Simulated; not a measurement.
# What PBE and CCSDT(Q) cost for GePHF

GePHF has 4 atoms, and is taken here as neutral and with spin multiplicity 4, which need not be its ground state. A run at the CCSDT(Q)/cc-pVDZ level (64 basis functions) needed 15 s, on one NVIDIA H100 GPU and 2 threads of an AMD EPYC 7R13 (Zen 3). Every run below took under a minute.

Neighbour distances: Ge–P 2.39 Å, P–F 1.60 Å, P–H 1.43 Å. Single points, computed with an electronic-structure code. Settings: cc-pVDZ (64 functions); unrestricted.

| Method | Energy (hartree) | Correlation energy (hartree) | Wall time | Hardware | Notes |
| --- | --- | --- | --- | --- | --- |
| PBE | −2518.12206 | – | 1.4 s | 1 thread, AMD EPYC 7R13 (Zen 3) |  |
| r²SCAN | −2518.60848 | – | 4.0 s | 1 thread, AMD EPYC 7R13 (Zen 3) |  |
| HF | −2516.03976 | – | 2.3 s | 1 thread, AMD EPYC 7R13 (Zen 3) |  |
| B3LYP | −2518.74696 | – | 2.5 s | 1 thread, AMD EPYC 7R13 (Zen 3) |  |
| PBE0 | −2518.20103 | – | 2.7 s | 1 thread, AMD EPYC 7R13 (Zen 3) |  |
| ωB97M-V | −2518.52216 | – | 11 s | 1 thread, AMD EPYC 7R13 (Zen 3) |  |
| B2PLYP | −2518.06082 | – | 2.7 s | 1 thread, AMD EPYC 7R13 (Zen 3) | 20 frozen orbitals |
| RPA@PBE | −2516.57636 | −0.58183 | 2.1 s | 1 thread, AMD EPYC 7R13 (Zen 3) | 20 frozen orbitals |
| CCSD(T) | −2516.42618 | −0.38641 | 8.5 s | 1 thread, AMD EPYC 7R13 (Zen 3) | 20 frozen orbitals |
| CCSDT(Q) | −2516.42854 | −0.38877 | 15 s | 1 × NVIDIA H100 + 2 threads, AMD EPYC 7R13 (Zen 3) | 20 frozen orbitals |

No ratio to PBE is drawn for the higher levels, because of different hardware or searches for a lower state. CCSDT(Q) lies 2.36 millihartree below CCSD(T).

The CCSDT(Q) run was launched with `dft run in.yaml --threads 2 --pin off --events-out ev --progress --plain --max-ram 24576MiB --backend cuda --devices 0, --max-vram 18GiB`.

Each time is the wall time of a single run on a host shared with other jobs, which makes it rough. Other jobs may have used the GPU too. The program was a development build of December 2026, and later builds may differ in speed. Unless noted, its times include a search for a lower state from other starts. The results hold for the settings shown, and need not be converged.
